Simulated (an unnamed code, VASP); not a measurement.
# What PBE and HSE06 cost for Na3SBr

The system is a crystal of composition Na3SBr. A run at the HSE06 level (5 atoms, 2×2×2 k mesh) finished in 4.5 s in the unnamed code, on 4 threads of an Arm Neoverse V2.

Cell: 5 atoms, space group Pm-3m, edges of 5.216 Å, angles of 90°, 28.39 Å³ per atom. Single points with forces and stress, computed with the unnamed code. Settings: no spin polarisation.
- PBE (plane waves to 420 eV with PAW; 6×6×6 mesh; also bands on a path): 2.0 s on 2 threads of an Arm Neoverse V2; gap 2.57 eV, pressure 0.5 GPa
- r²SCAN (plane waves to 500 eV with PAW; 4×4×4 mesh): 2.7 s on 2 threads of an Arm Neoverse V2; gap 3.11 eV, pressure 0.0 GPa
- HSE06 (plane waves to 420 eV with PAW; 2×2×2 mesh): 4.5 s on 4 threads of an Arm Neoverse V2; gap 3.60 eV, pressure 0.3 GPa

No ratio to PBE is drawn for r²SCAN or HSE06, since the runs differ in hardware or settings.

Starting cell: 5 atoms, space group Pm-3m, edges of 5.198 Å, angles of 90°, 28.09 Å³ per atom. Relaxation of cell and atoms, run with VASP 6.6.1. Settings: plane waves to 550 eV with PAW (Br, Na_pv, S); a 4×4×4 k mesh; no spin polarisation; r²SCAN+rVV10. Result: relaxed volume 27.91 Å³/atom, gap 3.04 eV.

The HSE06 run was launched with `dft run input.yaml --threads 4 --pin off --max-ram 4608MiB --backend cpu --events-out ev --progress --plain --runs-dir out`.

Each time is the wall time of a single run on a host shared with other jobs, which makes it rough. The times of the unnamed code are those of a development build of December 2026. Gaps are read on the k mesh, which can miss the band edges. The results hold for the settings shown, and need not be converged.
